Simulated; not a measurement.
Timings for CH6AlMgN: HF and r²SCAN

CH6AlMgN has 10 atoms, and is taken here as neutral and with spin multiplicity 1. A run at the r²SCAN-D4/def2-SVP level (94 basis functions) needed 1.9 s, on 2 threads of an Arm Neoverse V1. Every run below took under ten seconds.

Neighbour distances include: Mg–Al 2.73 Å, Al–N 1.89 Å, Mg–N 2.08 Å, C–N 1.25 Å. Single points, computed with an electronic-structure code. Hardware for each run: 2 threads of an Arm Neoverse V1.

Method     Basis                    Energy (hartree)  Wall time  Notes
r²SCAN-D4  def2-SVP (94 functions)  −538.63792        1.9 s      no search from other starts
HF         STO-3G (34 functions)    −530.77176        0.14 s

No cost ratio is given, since the runs differ in settings.

The r²SCAN-D4/def2-SVP run was launched with:
    dft run input.yaml --threads 2 --pin off --max-ram 4350MiB --events-out events.jsonl --progress --plain --runs-dir runs

Times are wall-clock times, each measured once on a shared host, where other jobs can slow it. The times of the program are those of a development build of December 2026. Unless noted, its times include a search for a lower state from other starts. Results belong to these settings; their convergence is not shown here.
